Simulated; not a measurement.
How long does PBE-QIDH take for NbOCl4?

NbOCl4 has 6 atoms, and is taken here as neutral and with spin multiplicity 2. A run at the PBE-QIDH/def2-TZVPD level (264 basis functions) took 39 s, on 4 threads of an Intel Xeon at 2.6 GHz, building on an earlier run.

Neighbour distances: Nb–Cl 2.42 Å, Nb–O 1.69 Å. Single points, computed with an electronic-structure code. Settings: def2-TZVPD (264 functions); unrestricted; no search from other starts; core potential. Each run used 4 threads of an Intel Xeon at 2.6 GHz.

Method    Energy (hartree)  Wall time  Notes
PBE-D4    −1972.54965       5.5 s      started from an earlier run
PBE0-D4   −1972.61683       18 s
PBE-QIDH  −1972.16695       39 s       21 frozen orbitals; started from an earlier run

No ratio to PBE-D4 is drawn for PBE0-D4 or PBE-QIDH, because of different settings or a start from an earlier run.

The PBE-QIDH run was launched with:
    dft run in.yaml --threads 4 --pin off --events-out ev --progress --plain --max-ram 4787MiB

Times are wall-clock times, each measured once on a shared host, where other jobs can slow it. The times of the program are those of a development build of December 2026. Results belong to these settings; their convergence is not shown here.
